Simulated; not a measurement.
# What PBEsol and HSE06 cost for Mg31SnO31

The system is a supercell of composition Mg31SnO31. A run at the HSE06 level (63 atoms, 1×1×1 shifted k mesh) took 2.0 min, on 8 threads of an Intel Xeon Platinum 8488C (Sapphire Rapids).

Cell: 63 atoms, edges of 8.429 Å, angles of 90°, 9.51 Å³ per atom. Single point with forces, populations and analysis of states, run with an electronic-structure code. Settings: plane waves to 420 eV with PAW; a 1×1×1 shifted k mesh; no spin polarisation; symmetry off. HSE06 took 2.0 min on 8 threads of an Intel Xeon Platinum 8488C (Sapphire Rapids). Result: gap 3.68 eV, largest force 0.055 eV/Å.

Starting cell: 63 atoms, edges of 8.429 Å, angles of 90°, 9.51 Å³ per atom. Its atoms' positions may differ from those above. Relaxation of the atoms, computed with an electronic-structure code. Further output: populations. Settings: plane waves to 420 eV with PAW; a 1×1×1 shifted k mesh; no spin polarisation; symmetry off. PBEsol took 24 s on 8 threads of an Intel Xeon Platinum 8488C (Sapphire Rapids). Result: gap 2.67 eV.

The HSE06 run was launched with `dft run in.yaml --threads 8 --pin off --max-ram 13300MiB --runs-dir r --events-out ev --progress --plain`.

Times are wall-clock times, each measured once on a host shared with other jobs, which makes it rough. The program was a development build of December 2026, and later builds may differ in speed. Gaps lie between the cell's highest filled and lowest empty level on the k mesh. The 1×1×1 mesh is coarse, and a denser one would cost more. The results hold for the settings shown, and need not be converged.
